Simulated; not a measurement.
# The cost of calculations on C5H8O2

C5H8O2 (SMILES CC1OCC1C=O) has 15 atoms, and is taken here as neutral and with spin multiplicity 1. A run at the CCSD(T)/def2-SVP level (138 basis functions) took 82 s, on 2 threads of an Intel Xeon at 2.5 GHz (Skylake/Cascade Lake). Every run below took under five minutes.

Neighbour distances: C–O 1.21 to 1.44 Å, C–C 1.50 to 1.56 Å, C–H 1.10 to 1.13 Å. Single points, computed with an electronic-structure code. Hardware for each run: 2 threads of an Intel Xeon at 2.5 GHz (Skylake/Cascade Lake).
- MP2 (def2-TZVPP, 329 functions; 7 frozen orbitals): 43 s; energy −345.09943 hartree, correlation energy −1.29123 hartree
- CCSD(T) (def2-SVP, 138 functions; 7 frozen orbitals): 82 s; energy −344.54743 hartree, correlation energy −1.13659 hartree

No ratio is drawn from the two times, since the runs differ in settings.

Another geometry was used too. Neighbour distances: C–O 1.20 to 1.43 Å, C–C 1.50 to 1.56 Å, C–H 1.09 to 1.11 Å. Single point, computed with an electronic-structure code. Settings: def2-SVP (138 functions); no search from other starts. r²SCAN-D4 took 9.3 s on 2 threads of an Intel Xeon at 2.5 GHz (Skylake/Cascade Lake). Result: energy −345.28800 hartree, HOMO–LUMO gap 4.14 eV.

The CCSD(T)/def2-SVP run was launched with `dft run input.yaml --threads 2 --pin off --max-ram 5220MiB --events-out events.jsonl --progress --plain --runs-dir runs`.

Each time is the wall time of a single run on a shared host, where other jobs can slow it. The times of the program are those of a development build of December 2026. Unless noted, its times include a search for a lower state from other starts. Results belong to these settings; their convergence is not shown here.
